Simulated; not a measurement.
# Ga2HF at 13 levels of theory: results, times and hardware

Ga2HF has 4 atoms, and is taken here as neutral and with spin multiplicity 1. A run at the CCSDT(Q)/cc-pVDZ level (73 basis functions) took 3.2 min, on 1 thread of an Intel Xeon at 2.6 GHz. Every run below took under five minutes.

Neighbour distances: Ga–Ga 2.49 Å, Ga–F 1.76 Å, Ga–H 1.57 Å. Single points, computed with an electronic-structure code. Hardware for each run: 1 thread of an Intel Xeon at 2.6 GHz.

| Method | Basis | Energy (hartree) | Correlation energy (hartree) | Dipole (D) | Wall time | Notes |
| --- | --- | --- | --- | --- | --- | --- |
| LDA | cc-pVDZ (73 functions) | −3943.39684 | – | – | 2.8 s | unrestricted |
| PBE | cc-pVDZ (73 functions) | −3949.42072 | – | – | 9.0 s | unrestricted |
| r²SCAN | cc-pVDZ (73 functions) | −3950.02786 | – | 2.23 | 30 s | unrestricted; also forces |
| HF | cc-pVDZ (73 functions) | −3946.47620 | – | – | 20 s | unrestricted |
| B3LYP | cc-pVDZ (73 functions) | −3950.20416 | – | – | 5.5 s | unrestricted |
| CAM-B3LYP | cc-pVDZ (73 functions) | −3950.31198 | – | – | 8.5 s | unrestricted |
| PBE0 | cc-pVDZ (73 functions) | −3949.49737 | – | 2.25 | 10 s | unrestricted; also forces |
| B2PLYP | cc-pVDZ (73 functions) | −3949.19486 | – | – | 19 s | 29 frozen orbitals; unrestricted |
| MP2 | STO-3G (42 functions) | −3900.64077 | −0.06225 | – | 66 s | 19 frozen orbitals; unrestricted; also forces |
| RPA@PBE | cc-pVDZ (73 functions) | −3946.90425 | −0.48834 | – | 11 s | 29 frozen orbitals; unrestricted |
| MRCISD+Q(8,8) | cc-pVDZ (73 functions) | −3946.79362 | – | – | 65 s | frozen core |
| CCSD(T) | cc-pVDZ (73 functions) | −3946.79293 | −0.31673 | – | 49 s | 29 frozen orbitals; unrestricted; also forces |
| CCSDT(Q) | cc-pVDZ (73 functions) | −3946.79475 | −0.31854 | – | 3.2 min | 29 frozen orbitals; unrestricted |

No ratio to PBE/cc-pVDZ is drawn for the higher levels, because of different settings or searches for a lower state. ⟨S²⟩ of the unrestricted determinant reaches 1.79, against 0.00 for a pure spin state. CCSDT(Q)/cc-pVDZ lies 1.82 millihartree below CCSD(T)/cc-pVDZ. The T1 diagnostic reaches 0.097, so coupled cluster is less dependable here than usual.

The CCSDT(Q)/cc-pVDZ run was launched with `dft run in.yaml --threads 1 --pin off --events-out ev --progress --plain --max-ram 2393MiB`.

Times are wall-clock times, each measured once on a shared host, where other jobs can slow it. The times of the program are those of a development build of December 2026. Unless noted, its times include a search for a lower state from other starts. Results belong to these settings; their convergence is not shown here.
